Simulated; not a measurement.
# The cost of calculations on Zn36CO36

The system is a supercell of composition Zn36CO36 with a charge of +1 per cell. A run at the HSE06 level (73 atoms, 1×1×1 k mesh) finished in 5.1 min, on 8 threads of an Arm Neoverse V2, building on an earlier run. Every run below took under ten minutes.

Cell: 73 atoms, edges of 9.840, 9.840 and 10.588 Å, angles of 90°, 90° and 120°, 12.16 Å³ per atom. Single points with forces, run with an electronic-structure code. Settings: spin-polarised; total moment held. Each run used 8 threads of an Arm Neoverse V2.
- PBE (plane waves to 420 eV with PAW (an earlier set); 1×1×1 mesh; started from an earlier run): 6.9 s; gap 0.05 eV, largest force 0.026 eV/Å, net moment 1.00 μB
- r²SCAN (plane waves to 500 eV with PAW (an earlier set); 2×2×2 shifted mesh): 5.6 min; no gap, largest force 1.402 eV/Å, net moment 1.00 μB
- HSE06 (plane waves to 420 eV with PAW (an earlier set); 1×1×1 mesh; started from an earlier run; also populations, field gradients and analysis of states): 5.1 min; gap 0.31 eV, largest force 2.197 eV/Å, net moment 1.00 μB

No ratio to PBE is drawn for r²SCAN or HSE06, since the runs differ in settings. From PBE to HSE06 the gap goes from 0.05 to 0.31 eV. At one k point in this cell, the results of HSE06 may be off.

The HSE06 run was launched with `dft run input.yaml --threads 8 --pin off --max-ram 19783MiB --backend cpu --events-out ev --progress --plain --runs-dir out`.

Each time is the wall time of a single run on a host shared with other jobs, which makes it rough. The times of the program are those of a development build of December 2026. With spin, its times can include a search for a lower state. Gaps lie between the cell's highest filled and lowest empty level on the k mesh. The 1×1×1 mesh is coarse, and a denser one would cost more. The results hold for the settings shown, and need not be converged.
